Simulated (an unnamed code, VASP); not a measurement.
# Timings for Ta2H: PBE, HSE06 and more

The system is a crystal of composition Ta2H. A run at the HSE06 level (3 atoms, 5×5×3 k mesh) finished in 17 min in VASP, with 1 MPI rank on an Intel Xeon Platinum 8375C (Ice Lake).

Cell: 3 atoms, space group C222, edges of 2.930, 2.930 and 4.759 Å, angles of 90°, 90° and 108.1°, 12.94 Å³ per atom. Single points with forces and stress, run with VASP 6.6.1. Settings: no spin polarisation.
- PBE (plane waves to 520 eV with PAW (H, Ta_pv); 10×10×6 mesh; also fields on a grid): 34 s with 1 MPI rank on an Intel Xeon Platinum 8488C (Sapphire Rapids); no gap, pressure 2.3 GPa, largest force 0.001 eV/Å
- r²SCAN (plane waves to 520 eV with PAW (H, Ta_pv); 6×6×4 mesh): 51 s with 1 MPI rank on an AMD EPYC 9R45 (Zen 5); no gap, pressure 0.2 GPa, largest force 0.035 eV/Å
- HSE06 (plane waves to 400 eV with PAW (H, Ta_pv); 5×5×3 mesh): 17 min with 1 MPI rank on an Intel Xeon Platinum 8375C (Ice Lake); no gap, pressure −1.0 GPa, largest force 0.084 eV/Å

No ratio to PBE is drawn for r²SCAN or HSE06, since the runs differ in hardware and settings. The times of r²SCAN and HSE06 include a first step with PBE, which took 9.2 s and 5.4 s.

The starting cell is the same as above. Relaxations of cell and atoms, run with the unnamed code. Settings: a 16×16×10 k mesh; no spin polarisation.
- PBE (plane waves to 420 eV with PAW (an earlier set)): relaxed volume 13.06 Å³/atom, no gap
- r²SCAN (plane waves to 500 eV with PAW (an earlier set)): relaxed volume 12.90 Å³/atom, no gap

Each step of the HSE06 run was launched with `mpirun -np 1 vasp_std > vasp.out`.

Each time is the wall time of a single run on a shared host, where other jobs can slow it. The unnamed code was a development build of December 2026. The 5×5×3 mesh is coarse, and a denser one would cost more. Results belong to these settings; their convergence is not shown here.
